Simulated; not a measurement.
# What PBE and HSE06 cost for CuAl47N48

The system is a supercell of composition CuAl47N48 with a charge of −1 per cell. A run at the HSE06 level (96 atoms, 1×1×1 shifted k mesh) finished in 2.2 min, on one NVIDIA H100 GPU and 5 threads of an AMD EPYC 7R13 (Zen 3), building on an earlier run. Every run below took under five minutes.

Cell: 96 atoms, edges of 10.842, 10.842 and 10.035 Å, angles of 90°, 90° and 120°, 10.64 Å³ per atom. Single points with forces, computed with an electronic-structure code. Settings: a 1×1×1 shifted k mesh; spin-polarised; total moment held. Each one ran with one NVIDIA H100 GPU and 5 threads of an AMD EPYC 7R13 (Zen 3).
- PBE (plane waves to 420 eV with PAW (an earlier set); started from an earlier run): 15 s; gap 0.14 eV, largest force 0.032 eV/Å, net moment 1.00 μB
- r²SCAN (plane waves to 500 eV with PAW (an earlier set)): 36 s; gap 0.58 eV, largest force 0.125 eV/Å, net moment 1.00 μB
- HSE06 (plane waves to 420 eV with PAW (an earlier set); started from an earlier run; also populations, field gradients and analysis of states): 2.2 min; gap 2.51 eV, largest force 0.269 eV/Å, net moment 1.00 μB

No ratio to PBE is drawn for r²SCAN or HSE06, since the runs differ in settings. From PBE to HSE06 the gap goes from 0.14 to 2.51 eV.

Each time is the wall time of a single run on a shared host, where other jobs can slow it. Other jobs may have used the GPU too. The program was a development build of December 2026, and later builds may differ in speed. With spin, its times can include a search for a lower state. Gaps lie between the cell's highest filled and lowest empty level on the k mesh. Results belong to these settings; their convergence is not shown here.
